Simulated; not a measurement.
# The cost of calculations on W3N3

W3N3 has 6 atoms, and is taken here with a charge of −1 and with spin multiplicity 1. A run at the PBE0-D4/def2-TZVPD level (240 basis functions) finished in 22 s, on 4 threads of an Arm Neoverse V1. Every run below took under a minute.

Neighbour distances: W–W 2.52 to 2.58 Å, W–N 1.84 to 1.94 Å. Single points, computed with an electronic-structure code. Settings: def2-TZVPD (240 functions); no search from other starts; core potential. Each one ran with 4 threads of an Arm Neoverse V1.

| Method | Energy (hartree) | HOMO–LUMO gap (eV) | Wall time | Notes |
| --- | --- | --- | --- | --- |
| PBE-D4 | −365.63320 | 0.05 | 6.5 s | started from an earlier run |
| r²SCAN-D4 | −365.65698 | 0.11 | 20 s | started from an earlier run |
| PBE0-D4 | −365.39167 | 1.21 | 22 s |  |

No ratio to PBE-D4 is drawn for r²SCAN-D4 or PBE0-D4, because of different settings or a start from an earlier run. The highest filled level lies above zero in at least one run, where the extra charge is then held only by the finite basis.

The PBE0-D4 run was launched with `dft run in.yaml --threads 4 --pin off --events-out ev --progress --plain --max-ram 4787MiB`.

Times are wall-clock times, each measured once on a host shared with other jobs, which makes it rough. The program was a development build of December 2026, and later builds may differ in speed. Results belong to these settings; their convergence is not shown here.
